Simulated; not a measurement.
# C3H6BNO3 at 3 levels of theory: results, times and hardware

C3H6BNO3 (SMILES C=C(OC=O)B(N)O) has 14 atoms, and is taken here as neutral and with spin multiplicity 1. A run at the CCSD(T)/def2-SVP level (142 basis functions) finished in 34 s, on 4 threads of an Arm Neoverse V1.

Neighbour distances include: C–O 1.20 to 1.41 Å, B–O 1.37 Å, C–C 1.34 Å, B–N 1.41 Å. Single points, computed with an electronic-structure code. Hardware for each run: 4 threads of an Arm Neoverse V1.

| Method | Basis | Energy (hartree) | Correlation energy (hartree) | Wall time | Notes |
| --- | --- | --- | --- | --- | --- |
| MP2 | def2-TZVPP (332 functions) | −422.56349 | −1.47805 | 11 s | 8 frozen orbitals |
| CCSD(T) | def2-SVP (142 functions) | −421.85777 | −1.26874 | 34 s | 8 frozen orbitals |

No ratio is drawn from the two times, since the runs differ in settings.

Another geometry was used too. Neighbour distances include: C–O 1.20 to 1.41 Å, B–O 1.35 Å, C–C 1.33 Å, B–N 1.40 Å. Single point, run with an electronic-structure code. Settings: def2-SVP (142 functions); no search from other starts. r²SCAN-D4 took 1.9 s on 4 threads of an Arm Neoverse V1. Result: energy −422.74574 hartree.

The CCSD(T)/def2-SVP run was launched with `dft run input.yaml --threads 4 --pin off --max-ram 7830MiB --events-out events.jsonl --progress --plain --runs-dir runs`.

Times are wall-clock times, each measured once on a host shared with other jobs, which makes it rough. The program was a development build of December 2026, and later builds may differ in speed. Unless noted, its times include a search for a lower state from other starts. Results belong to these settings; their convergence is not shown here.
